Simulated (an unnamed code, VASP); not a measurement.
# How long does HSE06 take for Ga32N31O?

The system is a supercell of composition Ga32N31O with a charge of +1 per cell. A run at the HSE06 level (64 atoms, 1×1×1 shifted k mesh) took 14 s in the unnamed code, on one NVIDIA GB200 GPU and 8 threads of an Arm Neoverse V2.

Cell: 64 atoms, edges of 8.996 Å, angles of 90°, 11.38 Å³ per atom. Single point with forces, populations and analysis of states, run with the unnamed code. Settings: plane waves to 420 eV with PAW; a 1×1×1 shifted k mesh; no spin polarisation; symmetry off. HSE06 took 14 s on one NVIDIA GB200 GPU and 8 threads of an Arm Neoverse V2. Result: gap 4.24 eV, largest force 0.060 eV/Å.

The cell is the same as above. Single point with forces, stress and fields on a grid, computed with VASP 6.6.1. Settings: plane waves to 520 eV with PAW (Ga_d, N, O); a 1×1×1 shifted k mesh; no spin polarisation; symmetry off. PBEsol result: largest force 0.086 eV/Å.

The HSE06 run was launched with `dft run in.yaml --threads 8 --pin off --max-ram 118750MiB --runs-dir r --events-out ev --progress --plain --backend cuda --devices 0, --max-vram 170GiB`.

Each time is the wall time of a single run on a shared host, where other jobs can slow it. Other jobs may have used the GPU too. The unnamed code was a development build of December 2026, and later builds may differ in speed. Gaps lie between the cell's highest filled and lowest empty level on the k mesh. The 1×1×1 mesh is coarse, and a denser one would cost more. The results hold for the settings shown, and need not be converged.
